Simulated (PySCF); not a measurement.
# The cost of calculations on CHN

CHN has 3 atoms, and is taken here with a charge of −1 and with spin multiplicity 2. A run at the CCSD(T)/aug-cc-pVTZ level (115 basis functions) finished in 2.2 min in PySCF, on 1 thread of an Arm Neoverse V2.

Neighbour distances: C–N 1.15 Å, C–H 1.08 Å. Single points, computed with PySCF 2.14.0 (with in-house routines). Settings: unrestricted.

| Method | Basis | Energy (hartree) | Correlation energy (hartree) | Wall time | Hardware | Notes |
| --- | --- | --- | --- | --- | --- | --- |
| LDA | ma-def2-TZVP (76 functions) | −92.62590 | – | 1.4 s | 1 thread, Intel Xeon Platinum 8259CL (Cascade Lake) | density fitting |
| r²SCAN-D3(BJ) | ma-def2-TZVP (76 functions) | −93.37419 | – | 4.5 s | 1 thread, Intel Xeon Platinum 8259CL (Cascade Lake) | density fitting |
| HF | aug-cc-pVTZ (115 functions) | −92.88707 | – | 0.31 s | 1 thread, Arm Neoverse V2 | density fitting |
| B3LYP-D3(BJ) | ma-def2-TZVP (76 functions) | −93.43788 | – | 1.8 s | 1 thread, Intel Xeon Platinum 8259CL (Cascade Lake) | density fitting |
| PBE0-D3(BJ) | aug-cc-pVTZ (115 functions) | −93.33467 | – | 2.5 s | 1 thread, Intel Xeon Platinum 8259CL (Cascade Lake) | density fitting |
| MP2 | aug-cc-pVTZ (115 functions) | −93.23890 | −0.35181 | 3.1 s | 1 thread, Arm Neoverse V2 | 2 frozen orbitals |
| CCSD(T) | aug-cc-pVTZ (115 functions) | −93.26109 | −0.37399 | 2.2 min | 1 thread, Arm Neoverse V2 | 2 frozen orbitals |

With matching settings and hardware, CCSD(T)/aug-cc-pVTZ took about 42 times as long as MP2/aug-cc-pVTZ. The highest filled level lies above zero in at least one run, where the extra charge is then held only by the finite basis. MP2/aug-cc-pVTZ gives 94 % of the correlation energy of CCSD(T)/aug-cc-pVTZ.

Times are wall-clock times, each measured once on a shared host, where other jobs can slow it. Results belong to these settings; their convergence is not shown here.
